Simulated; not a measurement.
# Cd16Si16P31Cl at 2 levels of theory: results, times and hardware

The system is a supercell of composition Cd16Si16P31Cl. A run at the HSE06 level (64 atoms, 1×1×1 shifted k mesh) took 20 s, on one NVIDIA GB200 GPU and 8 threads of an Arm Neoverse V2. Every run below took under a minute.

Cell: 64 atoms, edges of 11.289, 11.289 and 10.501 Å, angles of 90°, 20.91 Å³ per atom. Single point with forces, populations and analysis of states, computed with an electronic-structure code. Settings: plane waves to 420 eV with PAW; a 1×1×1 shifted k mesh; no spin polarisation; symmetry off. HSE06 took 20 s on one NVIDIA GB200 GPU and 8 threads of an Arm Neoverse V2. Result: gap 1.36 eV, largest force 0.381 eV/Å.

Starting cell: 64 atoms, edges of 11.289, 11.289 and 10.501 Å, angles of 90°, 20.91 Å³ per atom. Its atoms' positions may differ from those above. Relaxation of the atoms, run with an electronic-structure code. Further output: populations. Settings: plane waves to 420 eV with PAW; a 1×1×1 shifted k mesh; no spin polarisation; symmetry off. PBEsol took 9.0 s on one NVIDIA GB200 GPU and 8 threads of an Arm Neoverse V2. Result: gap 0.81 eV.

The HSE06 run was launched with `dft run in.yaml --threads 8 --pin off --max-ram 118750MiB --runs-dir r --events-out ev --progress --plain --backend cuda --devices 0, --max-vram 170GiB`.

Times are wall-clock times, each measured once on a shared host, where other jobs can slow it. Other jobs may have used the GPU too. The times of the program are those of a development build of December 2026. Gaps lie between the cell's highest filled and lowest empty level on the k mesh. The results hold for the settings shown, and need not be converged.
